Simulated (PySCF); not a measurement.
# C6H10BBrF2: results and run times by method

C6H10BBrF2 (SMILES FB(F)C1CCC(Br)CC1) has 20 atoms, and is taken here as neutral and with spin multiplicity 1. An NMR calculation at the PBE0/pcSseg-1 level (244 basis functions) finished in 60 s in PySCF, on 1 thread of an Arm Neoverse V2. Every run below took under five minutes.

Neighbour distances include: C–Br 1.97 Å, B–F 1.32 Å, C–C 1.52 to 1.54 Å, B–C 1.56 Å. NMR calculations, computed with PySCF 2.14.0 (with in-house routines). Settings: pcSseg-1 (244 functions); density fitting. Each run used 1 thread of an Arm Neoverse V2.

| Method | Mean C shielding (ppm) | Mean H shielding (ppm) | HOMO–LUMO gap (eV) | Wall time | Notes |
| --- | --- | --- | --- | --- | --- |
| PBE | 143.6 | 29.22 | 5.49 | 68 s |  |
| PBE0 | 150.1 | 29.26 | 8.00 | 60 s | continuum solvent, dimethylsulfoxide |

No cost ratio is given, since the runs differ in settings.

Each time is the wall time of a single run on a host shared with other jobs, which makes it rough. The results hold for the settings shown, and need not be converged.
